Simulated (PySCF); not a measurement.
# What PBE and B3LYP cost for C2H6FNSi

C2H6FNSi (SMILES [H]N=CC[SiH2]F) has 11 atoms, and is taken here as neutral and with spin multiplicity 1. An NMR calculation at the B3LYP/pcSseg-2 level (271 basis functions) took 28 s in PySCF, on 1 thread of an Arm Neoverse V1. Every run below took under five minutes.

Neighbour distances include: Si–F 1.63 Å, Si–C 1.88 Å, C–N 1.27 Å, C–C 1.50 Å. NMR calculations, computed with PySCF 2.14.0 (with in-house routines). Settings: pcSseg-2 (271 functions); density fitting.
- B97-D: 41 s on 1 thread of an Arm Neoverse V1; mean C shielding 76.6 ppm, mean H shielding 26.05 ppm, HOMO–LUMO gap 4.70 eV
- PBE: 50 s on 1 thread of an Arm Neoverse V1; mean C shielding 73.9 ppm, mean H shielding 25.67 ppm, HOMO–LUMO gap 4.55 eV
- B3LYP: 28 s on 1 thread of an Arm Neoverse V1; mean C shielding 73.2 ppm, mean H shielding 26.08 ppm, HOMO–LUMO gap 6.64 eV
- PBE0: 76 s on 1 thread of an Intel Xeon at 2.5 GHz; mean C shielding 78.8 ppm, mean H shielding 25.86 ppm, HOMO–LUMO gap 7.12 eV

On like hardware and at like settings, B3LYP took about 0.55 times as long as PBE. A ratio under one can come from fewer iterations or a quieter host. No ratio to PBE is drawn for PBE0, since the runs differ in hardware.

Each time is the wall time of a single run on a host shared with other jobs, which makes it rough. Results belong to these settings; their convergence is not shown here.
